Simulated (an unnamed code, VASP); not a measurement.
# Sn3O2: results and run times by method

The system is a crystal of composition Sn3O2. A run at the r²SCAN level (5 atoms, 8×8×4 k mesh) needed 41 s in the unnamed code, on 1 thread of an Arm Neoverse V2.

Starting cell: 5 atoms, space group P-4m2, edges of 3.586, 3.586 and 7.329 Å, angles of 90°, 18.85 Å³ per atom. Relaxation of cell and atoms, computed with VASP 6.6.1. Settings: plane waves to 600 eV with PAW (O, Sn_d); a 5×5×2 k mesh; no spin polarisation; PBE. Result: relaxed volume 19.39 Å³/atom, no gap.

Another cell: 5 atoms, space group P-4m2, edges of 3.749, 3.749 and 7.940 Å, angles of 90°, 22.32 Å³ per atom. Single point with forces and stress, computed with the unnamed code. Settings: plane waves to 500 eV with PAW; an 8×8×4 k mesh; no spin polarisation. r²SCAN took 41 s on 1 thread of an Arm Neoverse V2. Result: no gap, pressure −3.0 GPa, largest force 0.532 eV/Å.

The forces show that the atoms are well away from equilibrium.

The r²SCAN run was launched with `dft run input.yaml --threads 1 --pin off --max-ram 2560MiB --backend cpu --events-out ev --progress --plain --runs-dir out`.

Times are wall-clock times, each measured once on a host shared with other jobs, which makes it rough. The unnamed code was a development build of December 2026, and later builds may differ in speed. The results hold for the settings shown, and need not be converged.
